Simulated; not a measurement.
# Timings for Sr2MgAl3: PBE, r²SCAN and more

The system is a crystal of composition Sr2MgAl3. A relaxation of cell and atoms at the r²SCAN level (12 atoms, 6×6×3 k mesh) took 49 s, on 4 threads of an Intel Xeon 6975P-C (Granite Rapids). Every run below took under a minute.

Starting cell: 12 atoms, space group P6_3/mmc, edges of 6.370, 6.370 and 10.140 Å, angles of 90°, 90° and 120°, 29.69 Å³ per atom. Relaxations of cell and atoms, run with an electronic-structure code. Settings: a 6×6×3 k mesh; no spin polarisation. Each one ran with 4 threads of an Intel Xeon 6975P-C (Granite Rapids).
- LDA (plane waves to 420 eV with PAW (an earlier set)): 21 s; relaxed volume 23.61 Å³/atom, no gap
- PBE (plane waves to 420 eV with PAW (an earlier set)): 20 s; relaxed volume 25.30 Å³/atom, no gap
- r²SCAN (plane waves to 500 eV with PAW (an earlier set)): 49 s; relaxed volume 25.12 Å³/atom, no gap

No ratio to PBE is drawn for r²SCAN, since the runs differ in settings.

The r²SCAN run was launched with `dft run input.yaml --threads 4 --pin off --max-ram 10240MiB --backend cpu --events-out ev --progress --plain --runs-dir out`.

Times are wall-clock times, each measured once on a shared host, where other jobs can slow it. The times of the program are those of a development build of December 2026. Results belong to these settings; their convergence is not shown here.
